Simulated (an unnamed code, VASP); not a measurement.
Timings for CsCl: PBE, G₀W₀@PBE and more

The system is a crystal of composition CsCl. A run at the G₀W₀@PBE level (4 atoms, 6×6×2 k mesh) needed 8.6 min in the unnamed code, on one NVIDIA H100 GPU and 2 threads of an AMD EPYC 7R13 (Zen 3).

Cell: 4 atoms, space group P6_3/mmc, edges of 4.817, 4.817 and 8.514 Å, angles of 90°, 90° and 120°, 42.77 Å³ per atom. Single points, run with the unnamed code. Settings: no spin polarisation.

Method       Basis        k mesh  Gap (eV)  Pressure (GPa)  Wall time  Hardware                                            Notes
PBE          PAW, 420 eV  6×6×2   4.85      0.4             0.99 s     4 threads, Arm Neoverse V2                          also forces and stress
r²SCAN       PAW, 500 eV  6×6×4   5.42      0.0             7.2 s      2 threads, Arm Neoverse V1                          also forces, stress and bands on a path
HF           PAW, 420 eV  6×6×2   12.68     2.0             2.8 min    2 threads, Arm Neoverse V1                          also forces, stress and bands on a path
HSE06        PAW, 420 eV  6×6×2   6.09      0.2             31 s       4 threads, Arm Neoverse V2                          also forces and stress
PBE0         PAW, 420 eV  6×6×2   6.83      0.2             2.4 min    2 threads, Arm Neoverse V1                          also forces, stress and bands on a path
G₀W₀@PBE     PAW, 420 eV  6×6×2   7.46      –               8.6 min    1 × NVIDIA H100 + 2 threads, AMD EPYC 7R13 (Zen 3)  1820 empty bands; screening to 260 eV; contour deformation
G₀W₀@PBE0    PAW, 420 eV  6×6×2   8.17      –               5.6 min    1 × NVIDIA H100 + 2 threads, AMD EPYC 7R13 (Zen 3)  938 empty bands; screening to 180 eV; contour deformation
G₀W₀@r²SCAN  PAW, 500 eV  6×6×2   7.70      –               3.6 min    1 × NVIDIA H100 + 2 threads, AMD EPYC 7R13 (Zen 3)  938 empty bands; screening to 180 eV; contour deformation

On like hardware and at like settings, PBE0 took about 0.83 times as long as HF. A ratio under one can come from fewer iterations or a quieter host. No ratio to HF is drawn for the other higher levels, since the runs differ in hardware and settings. The gap is 1.24 eV wider with HSE06 than with PBE. The 7.46 eV of G₀W₀@PBE is a quasiparticle gap; its starting point has 4.85 eV.

The cell is the same as above. Single points with forces, stress and fields on a grid, run with VASP 6.6.1. Settings: a 6×6×2 k mesh.

Method   Basis                    Gap (eV)  Pressure (GPa)  Hardware                                           Notes
PBE+SOC  PAW (Cl, Cs_sv), 500 eV  –         0.5             1 MPI rank, Intel Xeon Platinum 8375C (Ice Lake)   noncollinear spin; also populations
r²SCANh  PAW (Cl, Cs_sv), 440 eV  6.09      −0.1            4 MPI ranks, Intel Xeon Platinum 8375C (Ice Lake)  no spin polarisation

The starting cell is the same as above. Relaxation of cell and atoms, computed with the unnamed code. Settings: plane waves to 420 eV with PAW; a 6×6×2 k mesh; no spin polarisation. HSE06 took 3.3 min on 2 threads of an Arm Neoverse V1. Result: relaxed volume 43.55 Å³/atom, gap 6.05 eV.

Starting cell: 4 atoms, space group P6_3/mmc, edges of 4.879, 4.879 and 8.589 Å, angles of 90°, 90° and 120°, 44.26 Å³ per atom. Relaxations of cell and atoms, run with the unnamed code. Settings: a 6×6×4 k mesh; no spin polarisation. Hardware for each run: 2 threads of an Arm Neoverse V1.

Method  Basis        Relaxed volume (Å³/atom)  Gap (eV)  Wall time  Notes
LDA     PAW, 420 eV  38.00                     4.68      11 s
r²SCAN  PAW, 500 eV  42.77                     5.42      20 s       also fields on a grid

No ratio is drawn from the two times, since the runs differ in settings.

The r²SCAN (relaxation) run was launched with:
    dft run input.yaml --threads 2 --pin off --max-ram 2211MiB --backend cpu --events-out ev --progress --plain --runs-dir out

Times are wall-clock times, each measured once on a shared host, where other jobs can slow it. Other jobs may have used the GPU too. The times of the unnamed code are those of a development build of December 2026. Gaps are read on the k mesh, which can miss the band edges. Results belong to these settings; their convergence is not shown here.
